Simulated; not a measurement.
# Sn35Se37 at 3 levels of theory: results, times and hardware

The system is a supercell of composition Sn35Se37 with a charge of −1 per cell. A run at the HSE06 level (72 atoms, 1×1×1 shifted k mesh) needed 2.3 min, on one NVIDIA H100 GPU and 4 threads of an AMD EPYC 7R13 (Zen 3), building on an earlier run. Every run below took under five minutes.

Cell: 72 atoms, edges of 11.812, 12.624 and 13.676 Å, angles of 90°, 28.32 Å³ per atom. Single points with forces, computed with an electronic-structure code. Settings: spin-polarised; total moment held. Each one ran with one NVIDIA H100 GPU and 4 threads of an AMD EPYC 7R13 (Zen 3).
- PBE (plane waves to 420 eV with PAW (an earlier set); 2×2×2 shifted mesh; started from an earlier run; also populations, field gradients and analysis of states): 52 s; gap 0.11 eV, largest force 0.074 eV/Å, net moment 1.00 μB
- r²SCAN (plane waves to 500 eV with PAW (an earlier set); 1×1×1 shifted mesh): 10 s; gap 0.46 eV, largest force 0.263 eV/Å, net moment 1.00 μB
- HSE06 (plane waves to 420 eV with PAW (an earlier set); 1×1×1 shifted mesh; started from an earlier run; also populations, field gradients and analysis of states): 2.3 min; largest force 0.374 eV/Å

No ratio to PBE is drawn for r²SCAN or HSE06, since the runs differ in settings. At one k point in this cell, the results of HSE06 may be off.

Each time is the wall time of a single run on a host shared with other jobs, which makes it rough. Other jobs may have used the GPU too. The times of the program are those of a development build of December 2026. With spin, its times can include a search for a lower state. Gaps lie between the cell's highest filled and lowest empty level on the k mesh. Results belong to these settings; their convergence is not shown here.
